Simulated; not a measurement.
# C3H8GeO3: results and run times by method

C3H8GeO3 has 15 atoms, and is taken here as neutral and with spin multiplicity 1. A run at the CCSD(T)/def2-SVP level (141 basis functions) took 25 s, on 8 threads of an Arm Neoverse V2. Every run below took under a minute.

Neighbour distances include: Ge–O 1.77 Å, Ge–C 1.94 Å, C–C 1.33 to 1.49 Å, O–H 0.96 Å. Single points, run with an electronic-structure code. Each run used 8 threads of an Arm Neoverse V2.

| Method | Basis | Energy (hartree) | Dipole (D) | Wall time | Notes |
| --- | --- | --- | --- | --- | --- |
| LDA | def2-TZVPP | −2416.15539 | 1.13 | 1.8 s | also forces |
| PBE-D4 | def2-TZVPP | −2421.33025 | 1.09 | 2.5 s | also forces |
| B97M-V | def2-TZVPP | −2421.57976 | 1.09 | 9.5 s | also forces |
| r²SCAN-D4 | def2-TZVPP | −2421.84888 | 1.12 | 4.8 s | also forces |
| B3LYP-D4 | def2-TZVPP | −2422.10477 | 1.13 | 4.9 s | also forces |
| PBE0-D4 | def2-TZVPP | −2421.39663 | 1.14 | 4.7 s | also forces |
| ωB97M-V | def2-TZVPP | −2421.79602 | 1.15 | 12 s | also forces |
| PBE-QIDH | def2-TZVPP | −2421.01860 | – | 7.3 s |  |
| MP2 | def2-TZVPP | −2419.92099 | – | 4.7 s |  |
| CCSD(T) | def2-SVP (141 functions) | −2419.02776 | – | 25 s |  |

With matching settings and hardware, r²SCAN-D4/def2-TZVPP took about 1.9 times as long as PBE-D4/def2-TZVPP, and ωB97M-V/def2-TZVPP about 4.7 times. No ratio to PBE-D4/def2-TZVPP is drawn for PBE-QIDH/def2-TZVPP, MP2/def2-TZVPP or CCSD(T)/def2-SVP, since the runs differ in settings.

The CCSD(T)/def2-SVP run was launched with `dft run input.yaml --threads 8 --pin off --max-ram 18432MiB --backend cpu --events-out ev --progress --plain --runs-dir out`.

Times are wall-clock times, each measured once on a host shared with other jobs, which makes it rough. The times of the program are those of a development build of December 2026. Unless noted, its times include a search for a lower state from other starts. The results hold for the settings shown, and need not be converged.
